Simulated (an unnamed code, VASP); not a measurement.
CsLuS2 at 2 levels of theory: results, times and hardware

The system is a crystal of composition CsLuS2. A relaxation of cell and atoms at the r²SCAN+rVV10 level (4 atoms, 6×6×4 k mesh) finished in 31 min in VASP, with 1 MPI rank on an Intel Xeon.

Starting cell: 4 atoms, space group P4/mmm, edges of 4.312, 4.312 and 5.942 Å, angles of 90°, 27.61 Å³ per atom. Relaxation of cell and atoms, run with VASP 6.6.1. Settings: plane waves to 660 eV with PAW (Cs_sv, Lu, S); a 6×6×4 k mesh; no spin polarisation. r²SCAN+rVV10 took 31 min with 1 MPI rank on an Intel Xeon. Result: relaxed volume 28.56 Å³/atom, no gap.

The time of r²SCAN+rVV10 includes a first relaxation with PBE, which took 9.3 min.

Starting cell: 8 atoms, space group P1, edges of 4.301, 8.638 and 5.894 Å, angles of 90°, 89.9° and 89.7°, 27.37 Å³ per atom. Relaxation of cell and atoms, computed with the unnamed code. Further output: fields on a grid. Settings: plane waves to 420 eV with PAW; a 4×2×4 k mesh; no spin polarisation; PBEsol. Result: relaxed volume 26.81 Å³/atom, gap 1.99 eV.

Each step of the r²SCAN+rVV10 run was launched with:
    mpirun -np 1 vasp_std > vasp.out

Each time is the wall time of a single run on a host shared with other jobs, which makes it rough. The unnamed code was a development build of December 2026. Gaps are read on the k mesh, which can miss the band edges. The results hold for the settings shown, and need not be converged.
